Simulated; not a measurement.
# GeS2: results and run times by method

The system is a crystal of composition GeS2. A run at the HSE06 level (6 atoms, 2×2×4 k mesh) finished in 22 s, on 4 threads of an Arm Neoverse N1. Every run below took under five minutes.

Cell: 6 atoms, space group P4_2/mnm, edges of 5.914, 5.914 and 3.445 Å, angles of 90°, 20.08 Å³ per atom. Single points with forces and stress, computed with an electronic-structure code. Settings: no spin polarisation.

| Method | Basis | k mesh | Gap (eV) | Pressure (GPa) | Largest force (eV/Å) | Wall time | Hardware | Notes |
| --- | --- | --- | --- | --- | --- | --- | --- | --- |
| PBE | PAW, 420 eV | 4×4×6 | 0.18 | 2.6 | 0.206 | 3.1 s | 4 threads, Arm Neoverse N1 |  |
| r²SCAN | PAW, 500 eV | 4×4×6 | 0.19 | 0.0 | 0.000 | 8.1 s | 2 threads, Arm Neoverse V1 |  |
| HSE06 | PAW, 420 eV | 2×2×4 | 0.50 | −0.4 | 0.068 | 22 s | 4 threads, Arm Neoverse N1 | also fields on a grid |

No ratio to PBE is drawn for r²SCAN or HSE06, since the runs differ in hardware or settings.

Starting cell: 6 atoms, space group P4_2/mnm, edges of 5.909, 5.909 and 3.449 Å, angles of 90°, 20.07 Å³ per atom. Relaxation of cell and atoms, run with an electronic-structure code. Settings: plane waves to 500 eV with PAW; a 6×6×10 k mesh; no spin polarisation. r²SCAN took 2.3 min on 1 thread of a virtual AMD Turin (Zen 5). Result: relaxed volume 20.17 Å³/atom, gap 0.06 eV.

The HSE06 run was launched with `dft run input.yaml --threads 4 --pin off --max-ram 4608MiB --backend cpu --events-out ev --progress --plain --runs-dir out`.

Times are wall-clock times, each measured once on a host shared with other jobs, which makes it rough. The program was a development build of December 2026, and later builds may differ in speed. Gaps are read on the k mesh, which can miss the band edges. Results belong to these settings; their convergence is not shown here.
